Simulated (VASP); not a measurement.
# How long does r²SCAN take for SnGe18H3?

The system is a slab of composition SnGe18H3. A run at the r²SCAN level (22 atoms, 5×5×1 k mesh) finished in 95 min in VASP, with 1 MPI rank on an Intel Xeon (Emerald Rapids).

Cell: 22 atoms, edges of 6.980, 6.980 and 27.984 Å, angles of 90°, 90° and 120°. Single point with forces, stress and fields on a grid, run with VASP 6.6.1. Settings: plane waves to 410 eV with PAW (Ge_d, H, Sn_d); a 6×6×1 k mesh; no spin polarisation. PBE-D3(BJ) took 52 min with 1 MPI rank on an Intel Xeon (Emerald Rapids). Result: no gap, largest force 0.320 eV/Å.

Another structure of this composition: 22 atoms, edges of 6.930, 6.930 and 24.700 Å, angles of 90°, 90° and 60°. Single point with forces, stress and fields on a grid, computed with VASP 6.6.1. Settings: plane waves to 450 eV with PAW (Ge_d, H, Sn_d); a 5×5×1 k mesh; no spin polarisation. r²SCAN took 95 min with 1 MPI rank on an Intel Xeon (Emerald Rapids). Result: no gap, largest force 0.908 eV/Å.

The forces show that the atoms are well away from equilibrium. The time of r²SCAN includes a first step with PBE, which took 39 min.

Each step of the r²SCAN run was launched with `mpirun -np 1 vasp_std > vasp.out`.

Each time is the wall time of a single run on a host shared with other jobs, which makes it rough. The results hold for the settings shown, and need not be converged.
